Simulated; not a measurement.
# What r²SCAN50 and revPBE0 cost for CH5FOSn

CH5FOSn has 9 atoms, and is taken here with a charge of −1 and with spin multiplicity 2. A run at the revPBE0/x2c-TZVPPall level (223 basis functions) finished in 8.5 s, on 4 threads of an Arm Neoverse V1. Every run below took under a minute.

Neighbour distances include: Sn–F 1.95 Å, Sn–C 2.16 Å, C–O 1.40 Å, Sn–H 1.70 to 1.71 Å. Single point, run with an electronic-structure code. Settings: x2c-TZVPPall (223 functions); unrestricted. revPBE0 took 8.5 s on 4 threads of an Arm Neoverse V1. Result: energy −6392.78988 hartree.

Another geometry was used too. Neighbour distances include: Sn–F 1.93 Å, Sn–C 2.14 Å, C–O 1.36 Å, Sn–H 1.69 to 1.75 Å. The geometry need not be a minimum. Single point with forces, computed with an electronic-structure code. Settings: def2-TZVPP (213 functions); unrestricted; core potential. r²SCAN50 took 47 s on 4 threads of an Arm Neoverse V1. Result: energy −430.40537 hartree.

The revPBE0/x2c-TZVPPall run was launched with `dft run in.yaml --threads 4 --pin off --events-out ev --progress --plain --max-ram 10444MiB`.

Each time is the wall time of a single run on a host shared with other jobs, which makes it rough. The times of the program are those of a development build of December 2026. Unless noted, its times include a search for a lower state from other starts. Results belong to these settings; their convergence is not shown here.
